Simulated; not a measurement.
# What r²SCAN and PBE0 cost for CBOP

CBOP (SMILES [O-]B=C=[P]) has 4 atoms, and is taken here with a charge of −1 and with spin multiplicity 2. A run at the PBE0/def2-TZVPD level (157 basis functions) finished in 8.1 s, on 1 thread of an Intel Xeon at 2.5 GHz (Skylake/Cascade Lake). Every run below took under ten seconds.

Neighbour distances: C–P 1.61 Å, B–O 1.23 Å, B–C 1.43 Å. Single points, computed with an electronic-structure code. Settings: unrestricted. Each run used 1 thread of an Arm Neoverse V1.
- r²SCAN-D4 (def2-SVPD, 87 functions; no search from other starts): 4.2 s; energy −479.27319 hartree
- HF (STO-3G, 24 functions): 6.0 s; energy −472.33450 hartree

No ratio is drawn from the two times, since the runs differ in settings. ⟨S²⟩ of the unrestricted determinant reaches 1.34, against 0.75 for a pure spin state.

Another geometry was used too. Neighbour distances: C–P 1.55 Å, B–O 1.21 Å, B–C 1.49 Å. Single point, run with an electronic-structure code. Settings: def2-TZVPD (157 functions); unrestricted; no search from other starts. PBE0 took 8.1 s on 1 thread of an Intel Xeon at 2.5 GHz (Skylake/Cascade Lake). Result: energy −479.34116 hartree.

The PBE0/def2-TZVPD run was launched with `dft run input.yaml --threads 1 --pin off --max-ram 2610MiB --events-out events.jsonl --progress --plain --runs-dir runs`.

Times are wall-clock times, each measured once on a host shared with other jobs, which makes it rough. The times of the program are those of a development build of December 2026. Unless noted, its times include a search for a lower state from other starts. Results belong to these settings; their convergence is not shown here.
